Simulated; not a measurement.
# What PBE and PBE0 cost for C7H3NO5W

C7H3NO5W has 17 atoms, and is taken here with a charge of +1 and with spin multiplicity 2. A run at the PBE0-D4/def2-TZVP level (461 basis functions) finished in 2.1 min, on 4 threads of an Arm Neoverse V2. Every run below took under five minutes.

Neighbour distances: W–C 2.05 to 2.13 Å, C–O 1.15 Å, C–N 1.18 to 1.41 Å, C–H 1.10 Å. Single points, computed with an electronic-structure code. Settings: def2-TZVP (461 functions); unrestricted; no search from other starts; core potential. Hardware for each run: 4 threads of an Arm Neoverse V2.

| Method | Energy (hartree) | Wall time | Notes |
| --- | --- | --- | --- |
| PBE-D4 | −765.96289 | 61 s | started from an earlier run |
| r²SCAN-D4 | −766.34275 | 2.1 min | started from an earlier run |
| PBE0-D4 | −765.86837 | 2.1 min |  |

No ratio to PBE-D4 is drawn for r²SCAN-D4 or PBE0-D4, because of different settings or a start from an earlier run.

The PBE0-D4 run was launched with `dft run in.yaml --threads 4 --pin off --events-out ev --progress --plain --max-ram 6963MiB`.

Each time is the wall time of a single run on a host shared with other jobs, which makes it rough. The program was a development build of December 2026, and later builds may differ in speed. The results hold for the settings shown, and need not be converged.
